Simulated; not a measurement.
# CH4BrFGe: results and run times by method

CH4BrFGe (SMILES F[CH]([GeH3])Br) has 8 atoms, and is taken here as neutral and with spin multiplicity 1. A run at the CCSD(T)/def2-TZVPP level (214 basis functions) finished in 2.8 min, on 4 threads of an Arm Neoverse V2. Every run below took under five minutes.

Neighbour distances include: C–Br 1.95 Å, Ge–C 1.98 Å, C–F 1.36 Å, Ge–H 1.53 to 1.54 Å. Single points, computed with an electronic-structure code. Each one ran with 4 threads of an Arm Neoverse V2.

| Method | Basis | Energy (hartree) | Correlation energy (hartree) | HOMO–LUMO gap (eV) | Dipole (D) | Wall time | Notes |
| --- | --- | --- | --- | --- | --- | --- | --- |
| PBE-D4 | def2-TZVPP (214 functions) | −4790.70442 | – | 5.18 | 1.65 | 2.2 s | also forces |
| r²SCAN-D4 | def2-TZVPP (214 functions) | −4791.46320 | – | 5.70 | 1.79 | 4.6 s | also forces |
| B3LYP-D4 | def2-TZVPP (214 functions) | −4791.63904 | – | 6.94 | 1.80 | 4.3 s | also forces |
| PBE0-D4 | def2-TZVPP (214 functions) | −4790.85165 | – | 7.44 | – | 3.2 s |  |
| ωB97X-V | def2-TZVPP (214 functions) | −4791.08139 | – | 11.96 | – | 7.0 s |  |
| B2PLYP | def2-TZVPP (214 functions) | −4790.70651 | – | – | – | 5.5 s | 20 frozen orbitals |
| MP2 | def2-QZVPP (412 functions) | −4789.12473 | −1.57626 | – | – | 21 s | 20 frozen orbitals |
| CCSD(T) | def2-TZVPP (214 functions) | −4788.46761 | −1.01688 | – | – | 2.8 min | 20 frozen orbitals |

With matching settings and hardware, r²SCAN-D4/def2-TZVPP took about 2.1 times as long as PBE-D4/def2-TZVPP, and B3LYP-D4/def2-TZVPP about 1.9 times. No ratio to PBE-D4/def2-TZVPP is drawn for the other higher levels, since the runs differ in settings.

The CCSD(T)/def2-TZVPP run was launched with `dft run in.yaml --threads 4 --pin off --events-out ev --progress --plain --max-ram 10444MiB`.

Times are wall-clock times, each measured once on a host shared with other jobs, which makes it rough. The times of the program are those of a development build of December 2026. Unless noted, its times include a search for a lower state from other starts. Results belong to these settings; their convergence is not shown here.
